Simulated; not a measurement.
# How long does r²SCAN take for BaHf7O15?

The system is a periodic cell of composition BaHf7O15. A relaxation of cell and atoms at the r²SCAN level (23 atoms, 2×4×4 k mesh) needed 3.1 min, on 8 threads of an Intel Xeon 6975P-C (Granite Rapids). Every run below took under five minutes.

Starting cell: 23 atoms, space group P1, edges of 10.188, 5.151 and 5.276 Å, angles of 90°, 99.6° and 90°, 11.87 Å³ per atom. Relaxations of cell and atoms, computed with an electronic-structure code. Settings: a 2×4×4 k mesh; no spin polarisation. Each run used 8 threads of an Intel Xeon 6975P-C (Granite Rapids).
- PBE (plane waves to 420 eV with PAW (an earlier set)): 2.2 min; relaxed volume 12.53 Å³/atom, gap 3.66 eV
- PBEsol (plane waves to 420 eV with PAW (an earlier set)): 2.1 min; relaxed volume 12.06 Å³/atom, gap 3.32 eV
- r²SCAN (plane waves to 500 eV with PAW (an earlier set)): 3.1 min; relaxed volume 12.23 Å³/atom, gap 4.12 eV

No ratio to PBE is drawn for r²SCAN, since the runs differ in settings.

The r²SCAN run was launched with `dft run input.yaml --threads 8 --pin off --max-ram 24576MiB --backend cpu --events-out ev --progress --plain --runs-dir out`.

Times are wall-clock times, each measured once on a shared host, where other jobs can slow it. The times of the program are those of a development build of December 2026. Gaps are read on the k mesh, which can miss the band edges. Results belong to these settings; their convergence is not shown here.
